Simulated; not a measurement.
# The cost of calculations on CHAlSeSn

CHAlSeSn (SMILES [CH]1=[Al][Se]#[Sn]1) has 5 atoms, and is taken here as neutral and with spin multiplicity 3, which need not be its ground state. A run at the r²SCAN-D4/def2-SVP level (95 basis functions) finished in 8.4 s, on 1 thread of an Arm Neoverse V1.

Neighbour distances include: Sn–Se 2.56 Å, Sn–C 2.20 Å, Al–Se 2.47 Å, Al–C 1.97 Å. Single points, run with an electronic-structure code. Settings: unrestricted. Each one ran with 1 thread of an Arm Neoverse V1.

| Method | Basis | Energy (hartree) | Wall time | Notes |
| --- | --- | --- | --- | --- |
| r²SCAN-D4 | def2-SVP (95 functions) | −2896.61225 | 8.4 s | no search from other starts; core potential |
| HF | STO-3G (60 functions) | −8613.84241 | 9.9 s |  |

No cost ratio is given, since the runs differ in settings.

The r²SCAN-D4/def2-SVP run was launched with `dft run input.yaml --threads 1 --pin off --max-ram 2610MiB --events-out events.jsonl --progress --plain --runs-dir runs`.

Times are wall-clock times, each measured once on a host shared with other jobs, which makes it rough. The times of the program are those of a development build of December 2026. Unless noted, its times include a search for a lower state from other starts. The results hold for the settings shown, and need not be converged.
